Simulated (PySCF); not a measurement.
# Timings for C13H17NO2: PBE, B3LYP and more

C13H17NO2 (SMILES COc1cccc(C)c1C1=NC(C)(C)CO1) has 33 atoms, and is taken here as neutral and with spin multiplicity 1. An NMR calculation at the B3LYP/pcSseg-1 level (357 basis functions) finished in 4.6 min in PySCF, on 1 thread of an AMD EPYC 9R14 (Zen 4). Every run below took under ten minutes.

Neighbour distances: C–O 1.36 to 1.42 Å, C–N 1.27 to 1.45 Å, C–C 1.38 to 1.56 Å, C–H 1.08 to 1.10 Å. NMR calculations, computed with PySCF 2.14.0 (with in-house routines). Settings: pcSseg-1 (357 functions); density fitting. Each run used 1 thread of an AMD EPYC 9R14 (Zen 4).

| Method | Mean C shielding (ppm) | Mean H shielding (ppm) | HOMO–LUMO gap (eV) | Wall time |
| --- | --- | --- | --- | --- |
| PBE | 85.2 | 28.24 | 3.80 | 7.2 min |
| B3LYP | 82.8 | 28.45 | 5.32 | 4.6 min |
| PBE0 | 88.8 | 28.32 | 5.71 | 4.3 min |

No ratio to PBE is drawn for B3LYP or PBE0, because of possibly different loads on the hosts. A busy host probably lengthened the runs of PBE, B3LYP and PBE0.

Times are wall-clock times, each measured once on a host shared with other jobs, which makes it rough. Results belong to these settings; their convergence is not shown here.
